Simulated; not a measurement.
# The cost of calculations on Rh3Pb

The system is a crystal of composition Rh3Pb. A relaxation of cell and atoms at the r²SCAN level (4 atoms, 12×12×12 k mesh) took 1.8 min, on 1 thread of an Arm Neoverse V2. Every run below took under five minutes.

Starting cell: 4 atoms, space group Pm-3m, edges of 3.979 Å, angles of 90°, 15.75 Å³ per atom. Relaxations of cell and atoms, computed with an electronic-structure code. Settings: no spin polarisation.
- PBE (plane waves to 420 eV with PAW; 4×4×4 mesh): 10 s on 1 thread of an Arm Neoverse V1; relaxed volume 16.25 Å³/atom, no gap
- r²SCAN (plane waves to 500 eV with PAW; 12×12×12 mesh): 1.8 min on 1 thread of an Arm Neoverse V2; relaxed volume 15.82 Å³/atom, no gap

No cost ratio is given, since the runs differ in hardware and settings.

The r²SCAN run was launched with `dft run input.yaml --threads 1 --pin off --max-ram 3072MiB --backend cpu --events-out ev --progress --plain --runs-dir out`.

Each time is the wall time of a single run on a shared host, where other jobs can slow it. The times of the program are those of a development build of December 2026. Results belong to these settings; their convergence is not shown here.
